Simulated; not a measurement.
# Timings for C2H7InSi: LDA, CCSD(T) and more

C2H7InSi (SMILES C=[C]([SiH3])[InH2]) has 11 atoms, and is taken here as neutral and with spin multiplicity 1. A run at the CCSD(T)/def2-TZVPP level (252 basis functions) needed 2.3 min, on 4 threads of an Arm Neoverse V2.

Neighbour distances include: In–C 2.15 Å, Si–C 1.85 Å, C–C 1.34 Å, In–H 1.72 to 1.73 Å. Single points, computed with an electronic-structure code. Settings: core potential. Each one ran with 4 threads of an Arm Neoverse V2.

| Method | Basis | Energy (hartree) | Correlation energy (hartree) | HOMO–LUMO gap (eV) | Dipole (D) | Wall time | Notes |
| --- | --- | --- | --- | --- | --- | --- | --- |
| LDA | def2-TZVPP (252 functions) | −557.76260 | – | 3.36 | – | 1.1 s |  |
| BLYP-D4 | def2-TZVPP (252 functions) | −559.94687 | – | 3.44 | – | 2.0 s |  |
| B97M-V | def2-TZVPP (252 functions) | −559.95822 | – | 3.82 | – | 8.5 s |  |
| r²SCAN-D4 | def2-TZVPP (252 functions) | −560.01604 | – | 3.93 | 0.75 | 4.3 s | also forces |
| BHLYP-D4 | def2-TZVPP (252 functions) | −559.90457 | – | 7.14 | – | 2.8 s |  |
| HSE06-D4 | def2-TZVPP (252 functions) | −559.78955 | – | 4.63 | – | 2.8 s |  |
| PBE0-D4 | def2-TZVPP (252 functions) | −559.80340 | – | 5.39 | – | 2.5 s |  |
| PBE-QIDH | def2-TZVPP (252 functions) | −559.49432 | – | – | – | 5.5 s | 11 frozen orbitals |
| MP2 | def2-QZVPP (476 functions) | −558.91225 | −0.96413 | – | – | 17 s | 11 frozen orbitals |
| RPA@PBE | def2-TZVPP (252 functions) | −559.11404 | −1.23983 | – | – | 5.5 s | 11 frozen orbitals |
| CCSD(T) | def2-TZVPP (252 functions) | −558.75219 | −0.81804 | – | – | 2.3 min | 11 frozen orbitals |

On like hardware and at like settings, PBE-QIDH/def2-TZVPP took about 4.8 times as long as LDA/def2-TZVPP, RPA@PBE/def2-TZVPP about 4.8 times and CCSD(T)/def2-TZVPP about 120 times. No ratio to LDA/def2-TZVPP is drawn for r²SCAN-D4/def2-TZVPP or MP2/def2-QZVPP, since the runs differ in settings.

The CCSD(T)/def2-TZVPP run was launched with `dft run in.yaml --threads 4 --pin off --events-out ev --progress --plain --max-ram 10444MiB`.

Each time is the wall time of a single run on a shared host, where other jobs can slow it. The times of the program are those of a development build of December 2026. Unless noted, its times include a search for a lower state from other starts. The results hold for the settings shown, and need not be converged.
